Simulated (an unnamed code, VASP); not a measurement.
# What PBEsol and HSE06 cost for InGa3Sb3As

The system is an interface cell of composition InGa3Sb3As. A run at the HSE06 level (8 atoms, 4×3×2 k mesh) needed 46 min in VASP, with 4 MPI ranks on an Intel Xeon Platinum 8375C (Ice Lake).

Cell: 8 atoms, edges of 4.304, 6.087 and 8.653 Å, angles of 90°. Single points with forces and stress, run with VASP 6.6.1. Settings: no spin polarisation.

| Method | Basis | k mesh | Gap (eV) | Largest force (eV/Å) | Wall time | Hardware |
| --- | --- | --- | --- | --- | --- | --- |
| PBEsol | PAW (As, Ga_d, In_d, Sb), 400 eV | 6×4×3 | 0.04 | 0.012 | 2.3 min | 1 MPI rank, AMD EPYC (Zen 5) |
| r²SCAN | PAW (As, Ga_d, In_d, Sb), 440 eV | 4×3×2 | 0.27 | 0.046 | 5.5 min | 1 MPI rank, AMD EPYC (Zen 5) |
| HSE06 | PAW (As, Ga_d, In_d, Sb), 400 eV | 4×3×2 | 0.65 | 0.062 | 46 min | 4 MPI ranks, Intel Xeon Platinum 8375C (Ice Lake) |

No ratio to PBEsol is drawn for r²SCAN or HSE06, since the runs differ in hardware or settings. The times of r²SCAN and HSE06 include a first step with PBE, which took 66 s and 31 s.

Another structure of this composition: 8 atoms, edges of 4.304, 4.304 and 12.248 Å, angles of 90°. Single point with forces, populations and analysis of states, run with the unnamed code. Settings: plane waves to 420 eV with PAW; a 4×4×1 k mesh; noncollinear spin. HSE06+SOC result: gap 0.29 eV, largest force 0.054 eV/Å.

Each step of the HSE06 run was launched with `mpirun -np 4 vasp_std > vasp.out`.

Times are wall-clock times, each measured once on a host shared with other jobs, which makes it rough. Gaps lie between the cell's highest filled and lowest empty level on the k mesh. Results belong to these settings; their convergence is not shown here.
